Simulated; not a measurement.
How long does B3LYP take for CH4GeO2S?

CH4GeO2S (SMILES [OH][Ge]1([SH])[CH2][O]1) has 9 atoms, and is taken here as neutral and with spin multiplicity 3, which need not be its ground state. A run at the B3LYP-D3(BJ)-ATM/def2-TZVPD level (253 basis functions) finished in 8.0 s, on 4 threads of an Arm Neoverse V1. Every run below took under a minute.

Neighbour distances include: Ge–S 2.20 Å, Ge–O 1.76 to 1.80 Å, Ge–C 1.88 Å, C–O 1.46 Å. Single point with forces, run with an electronic-structure code. Settings: aug-cc-pVDZ (168 functions); unrestricted. r²SCAN took 19 s on 4 threads of an Arm Neoverse V1. Result: energy −2665.89521 hartree, dipole 2.37 D.

Another geometry was used too. Neighbour distances include: Ge–S 2.02 Å, Ge–O 1.62 to 1.66 Å, Ge–C 1.73 Å, C–O 1.34 Å. The geometry need not be a minimum. Single point, computed with an electronic-structure code. Settings: def2-TZVPD (253 functions); unrestricted; no search from other starts. B3LYP-D3(BJ)-ATM took 8.0 s on 4 threads of an Arm Neoverse V1. Result: energy −2666.07066 hartree.

The B3LYP-D3(BJ)-ATM/def2-TZVPD run was launched with:
    dft run in.yaml --threads 4 --pin off --events-out ev --progress --plain --max-ram 10444MiB

Times are wall-clock times, each measured once on a shared host, where other jobs can slow it. The times of the program are those of a development build of December 2026. Unless noted, its times include a search for a lower state from other starts. The results hold for the settings shown, and need not be converged.
